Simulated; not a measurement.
# The cost of calculations on C2H17HfN5Si

C2H17HfN5Si has 26 atoms, and is taken here as neutral and with spin multiplicity 1. A run at the CCSD(T)/def2-TZVP level (384 basis functions) took 24 s, on one NVIDIA H100 GPU and 4 threads of an AMD EPYC 7R13 (Zen 3). Every run below took under a minute.

Neighbour distances include: Hf–N 2.06 to 2.55 Å, Hf–C 3.12 Å, Si–N 1.79 Å, C–N 1.44 Å. Single points, run with an electronic-structure code. Settings: core potential. Each run used one NVIDIA H100 GPU and 4 threads of an AMD EPYC 7R13 (Zen 3).

| Method | Basis | Energy (hartree) | Dipole (D) | Wall time | Notes |
| --- | --- | --- | --- | --- | --- |
| LDA | def2-TZVPP | −693.72299 | 1.94 | 5.9 s | also forces |
| PBE-D4 | def2-TZVPP | −697.49125 | 2.00 | 4.4 s | also forces |
| B97M-V | def2-TZVPP | −697.95339 | 2.21 | 6.2 s | also forces |
| r²SCAN-D4 | def2-TZVPP | −697.86004 | 2.14 | 4.8 s | also forces |
| B3LYP-D4 | def2-TZVPP | −698.15455 | 2.21 | 4.5 s | also forces |
| PBE0-D4 | def2-TZVPP | −697.51719 | 2.20 | 4.7 s | also forces |
| ωB97M-V | def2-TZVPP | −697.79299 | 2.33 | 9.0 s | also forces |
| PBE-QIDH | def2-TZVPP | −697.29363 | – | 7.8 s |  |
| MP2 | def2-TZVPP | −696.55409 | – | 5.4 s |  |
| CCSD(T) | def2-TZVP (384 functions) | −696.60929 | – | 24 s |  |

No ratio to PBE-D4/def2-TZVPP is drawn for the higher levels, because of different settings or a GPU on a shared host.

Each time is the wall time of a single run on a host shared with other jobs, which makes it rough. Other jobs may have used the GPU too. The program was a development build of December 2026, and later builds may differ in speed. Unless noted, its times include a search for a lower state from other starts. The results hold for the settings shown, and need not be converged.
